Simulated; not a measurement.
# C5H4BFO: results and run times by method

C5H4BFO (SMILES O=CC1=CB(F)C=C1) has 12 atoms, and is taken here as neutral and with spin multiplicity 3, which need not be its ground state. A run at the CCSD(T)/def2-SVP level (132 basis functions) finished in 69 s, on 2 threads of an Intel Xeon 6975P-C (Granite Rapids).

Neighbour distances include: C–O 1.21 Å, B–F 1.33 Å, C–C 1.40 to 1.47 Å, B–C 1.54 to 1.56 Å. Single points, computed with an electronic-structure code. Settings: unrestricted. Hardware for each run: 2 threads of an Intel Xeon 6975P-C (Granite Rapids).
- MP2 (def2-TZVPP, 304 functions; 8 frozen orbitals): 29 s; energy −392.08074 hartree, correlation energy −1.27683 hartree
- CCSD(T) (def2-SVP, 132 functions; 8 frozen orbitals): 69 s; energy −391.47567 hartree, correlation energy −1.12415 hartree

No ratio is drawn from the two times, since the runs differ in settings. ⟨S²⟩ of the unrestricted determinant reaches 2.22, against 2.00 for a pure spin state.

The CCSD(T)/def2-SVP run was launched with `dft run input.yaml --threads 2 --pin off --max-ram 5220MiB --events-out events.jsonl --progress --plain --runs-dir runs`.

Times are wall-clock times, each measured once on a host shared with other jobs, which makes it rough. The program was a development build of December 2026, and later builds may differ in speed. Unless noted, its times include a search for a lower state from other starts. The results hold for the settings shown, and need not be converged.
